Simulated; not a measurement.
# The cost of calculations on CH9BSi

CH9BSi has 12 atoms, and is taken here as neutral and with spin multiplicity 1. A geometry optimisation at the PBE0/def2-SVP level (91 basis functions) needed 47 s, on 2 threads of an Intel Xeon Platinum 8259CL (Cascade Lake). Every run below took under a minute.

Neighbour distances at the start: B–Si 1.97 Å, Si–H 1.50 Å, C–H 1.10 to 1.11 Å, B–H 1.21 Å. No bond of normal length joins BSiH5 and CH4, which come within 2.15 Å. Geometry optimisation, run with an electronic-structure code. Settings: def2-SVP (91 functions). PBE0 took 47 s on 2 threads of an Intel Xeon Platinum 8259CL (Cascade Lake). Result: energy −357.44215 hartree, dipole 1.35 D.

Neighbour distances at the start: B–Si 1.97 Å, Si–H 1.49 to 1.50 Å, C–H 1.09 to 1.11 Å, B–H 1.20 Å. No bond of normal length joins BSiH5 and CH4, which come within 1.93 Å. Geometry optimisation, computed with an electronic-structure code. Settings: 6-31G* (67 functions). r²SCAN-D4 took 26 s on 1 thread of an Intel Xeon 6975P-C (Granite Rapids). Result: energy −357.70296 hartree, dipole 1.26 D.

The PBE0/def2-SVP run was launched with `dft run input.yaml --threads 2 --pin off --max-ram 3072MiB --backend cpu --events-out ev --progress --plain --runs-dir out`.

Each time is the wall time of a single run on a host shared with other jobs, which makes it rough. The times of the program are those of a development build of December 2026. Unless noted, its times include a search for a lower state from other starts. The results hold for the settings shown, and need not be converged.
